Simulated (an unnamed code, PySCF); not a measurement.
# C5H2FNSe: results and run times by method

C5H2FNSe (SMILES C#Cc1c[se]nc1F) has 10 atoms, and is taken here as neutral and with spin multiplicity 1. A TDDFT calculation at the PBE0/def2-SVPD level (200 basis functions) finished in PySCF.

Neighbour distances include: N–Se 1.77 Å, C–Se 1.84 Å, C–F 1.33 Å, C–N 1.29 Å. Single points, computed with the unnamed code. Hardware for each run: 4 threads of an Arm Neoverse V1.
- r²SCAN-D4 (def2-SVP, 140 functions; no search from other starts): 2.0 s; energy −2747.04720 hartree
- HF (STO-3G, 55 functions): 0.28 s; energy −2713.39639 hartree

No ratio is drawn from the two times, since the runs differ in settings.

Neighbour distances include: N–Se 1.77 Å, C–Se 1.84 Å, C–F 1.33 Å, C–N 1.29 Å. TDDFT calculation with polarisability and fields on a grid, run with PySCF 2.14.0 (with in-house routines). Settings: def2-SVPD (200 functions); density fitting; PBE0 (6 singlets and 2 triplets). Result: lowest singlet excitation 4.76 eV, HOMO–LUMO gap 5.41 eV.

The r²SCAN-D4/def2-SVP run was launched with `dft run input.yaml --threads 4 --pin off --max-ram 7830MiB --events-out events.jsonl --progress --plain --runs-dir runs`.

Times are wall-clock times, each measured once on a shared host, where other jobs can slow it. The unnamed code was a development build of December 2026, and later builds may differ in speed. Unless noted, its times include a search for a lower state from other starts. Results belong to these settings; their convergence is not shown here.
